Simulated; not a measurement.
# Al36BN34: results and run times by method

The system is a supercell of composition Al36BN34 with a charge of −1 per cell. A run at the HSE06 level (71 atoms, 1×1×1 shifted k mesh) took 2.3 min, on 8 threads of an Arm Neoverse N1, building on an earlier run. Every run below took under five minutes.

Cell: 71 atoms, edges of 9.389, 9.389 and 10.035 Å, angles of 90°, 90° and 120°, 10.79 Å³ per atom. Single points with forces, run with an electronic-structure code. Settings: a 1×1×1 shifted k mesh; no spin polarisation. Each one ran with 8 threads of an Arm Neoverse N1.

| Method | Basis | Gap (eV) | Largest force (eV/Å) | Wall time | Notes |
| --- | --- | --- | --- | --- | --- |
| PBE | PAW (an earlier set), 420 eV | 1.91 | 0.021 | 7.8 s | started from an earlier run |
| r²SCAN | PAW (an earlier set), 500 eV | 2.19 | 0.252 | 17 s |  |
| HSE06 | PAW (an earlier set), 420 eV | 2.80 | 0.316 | 2.3 min | started from an earlier run; also populations and analysis of states |

No ratio to PBE is drawn for r²SCAN or HSE06, since the runs differ in settings. The gap is 0.89 eV wider with HSE06 than with PBE.

The HSE06 run was launched with `dft run input.yaml --threads 8 --pin off --max-ram 19783MiB --backend cpu --events-out ev --progress --plain --runs-dir out`.

Each time is the wall time of a single run on a shared host, where other jobs can slow it. The times of the program are those of a development build of December 2026. Gaps lie between the cell's highest filled and lowest empty level on the k mesh. The 1×1×1 mesh is coarse, and a denser one would cost more. Results belong to these settings; their convergence is not shown here.
